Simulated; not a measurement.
# Y4SiS3 at 2 levels of theory: results, times and hardware

The system is a crystal of composition Y4SiS3. A run at the r²SCAN level (8 atoms, 6×6×6 k mesh) needed 85 s, on 2 threads of an Intel Xeon at 2.5 GHz (Skylake/Cascade Lake).

Cell: 8 atoms, space group I4/mmm, edges of 5.611, 5.611 and 6.893 Å, angles of 114°, 114° and 90°, 22.18 Å³ per atom. Single points with forces, stress, Bader charges and fields on a grid, computed with an electronic-structure code. Settings: plane waves to 500 eV with PAW; a 6×6×6 k mesh; no spin polarisation. Hardware for each run: 2 threads of an Intel Xeon at 2.5 GHz (Skylake/Cascade Lake).

| Method | Gap (eV) | Pressure (GPa) | Largest force (eV/Å) | Wall time |
| --- | --- | --- | --- | --- |
| PBE | none | −0.1 | 0.050 | 78 s |
| r²SCAN | none | 0.0 | 0.018 | 85 s |

No ratio is drawn from the two times, since the runs differ in settings.

The r²SCAN run was launched with `dft run input.yaml --threads 2 --pin off --max-ram 4096MiB --backend cpu --events-out ev --progress --plain --runs-dir out`.

Times are wall-clock times, each measured once on a shared host, where other jobs can slow it. The times of the program are those of a development build of December 2026. Results belong to these settings; their convergence is not shown here.
